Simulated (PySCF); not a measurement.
# C6H13B at 2 levels of theory: results, times and hardware

C6H13B (SMILES BC=CC(C)(C)C) has 20 atoms, and is taken here as neutral and with spin multiplicity 1. A TDDFT calculation at the PBE0/def2-SVPD level (244 basis functions) took 41 s in PySCF, on 1 thread of an Arm Neoverse V1.

Neighbour distances: C–C 1.34 to 1.54 Å, B–C 1.54 Å, C–H 1.08 to 1.09 Å, B–H 1.17 Å. TDDFT calculations with polarisability, run with PySCF 2.14.0 (with in-house routines). Settings: density fitting. Each one ran with 1 thread of an Arm Neoverse V1.

| Method | Basis | Lowest singlet excitation (eV) | HOMO–LUMO gap (eV) | Wall time | Notes |
| --- | --- | --- | --- | --- | --- |
| BLYP | pcSseg-1 (184 functions) | 4.93 | 4.18 | 34 s | 6 singlets; Tamm–Dancoff |
| PBE0 | def2-SVPD (244 functions) | 5.33 | 6.19 | 41 s | 6 singlets and 2 triplets |

No ratio is drawn from the two times, since the runs differ in settings.

Times are wall-clock times, each measured once on a host shared with other jobs, which makes it rough. Results belong to these settings; their convergence is not shown here.
